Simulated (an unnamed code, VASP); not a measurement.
# The cost of calculations on LiScCl4

The system is a crystal of composition LiScCl4. A relaxation of cell and atoms at the r²SCAN+rVV10 level (6 atoms, 6×6×6 k mesh) finished in 69 s in the unnamed code, on 2 threads of an Arm Neoverse V1.

Starting cell: 6 atoms, space group I4, edges of 5.279 Å, angles of 110.2°, 110.2° and 107.9°, 18.87 Å³ per atom. Relaxation of cell and atoms, computed with the unnamed code. Settings: plane waves to 500 eV with PAW; a 6×6×6 k mesh; no spin polarisation. r²SCAN+rVV10 took 69 s on 2 threads of an Arm Neoverse V1. Result: relaxed volume 19.26 Å³/atom, gap 2.18 eV.

The cell is the same as at the start above. Single point with forces and stress, run with VASP 6.6.1. Settings: plane waves to 750 eV with PAW (Cl, Li_sv, Sc_sv); a 6×6×6 k mesh; no spin polarisation; PBEsol. Result: gap 1.84 eV, pressure 0.1 GPa, largest force 0.024 eV/Å.

The r²SCAN+rVV10 run was launched with `dft run input.yaml --threads 2 --pin off --max-ram 2211MiB --backend cpu --events-out ev --progress --plain --runs-dir out`.

Times are wall-clock times, each measured once on a host shared with other jobs, which makes it rough. The unnamed code was a development build of December 2026, and later builds may differ in speed. Gaps are read on the k mesh, which can miss the band edges. The results hold for the settings shown, and need not be converged.
